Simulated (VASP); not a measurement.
Timings for PrAu: LDA, r²SCAN and more

The system is a crystal of composition PrAu. A run at the r²SCAN level (2 atoms, 6×6×6 k mesh) took 4.1 min in VASP, with 1 MPI rank on an Intel Xeon Platinum 8375C (Ice Lake). Every run below took under five minutes.

Cell: 2 atoms, space group Pm-3m, edges of 3.680 Å, angles of 90°, 24.92 Å³ per atom. Single points with populations, run with VASP 6.6.1. Settings: spin-polarised.

Method  Basis                 k mesh    Gap (eV)  Pressure (GPa)  Net moment (μB)  Wall time  Hardware                                          Notes
LDA     PAW (Au, Pr), 600 eV  10×10×10  none      −5.3            2.48             2.1 min    1 MPI rank, AMD EPYC 9R14 (Zen 4)
PBEsol  PAW (Au, Pr), 600 eV  10×10×10  none      −2.9            2.55             2.2 min    1 MPI rank, AMD EPYC 9R14 (Zen 4)
r²SCAN  PAW (Au, Pr), 800 eV  6×6×6     none      2.1             2.74             4.1 min    1 MPI rank, Intel Xeon Platinum 8375C (Ice Lake)  also fields on a grid

No ratio to LDA is drawn for r²SCAN, since the runs differ in hardware and settings. The time of r²SCAN includes a first step with PBE, which took 96 s.

Each step of the r²SCAN run was launched with:
    mpirun -np 1 vasp_std > vasp.out

Times are wall-clock times, each measured once on a host shared with other jobs, which makes it rough. Some runs may not have reached the lowest state. The results hold for the settings shown, and need not be converged.
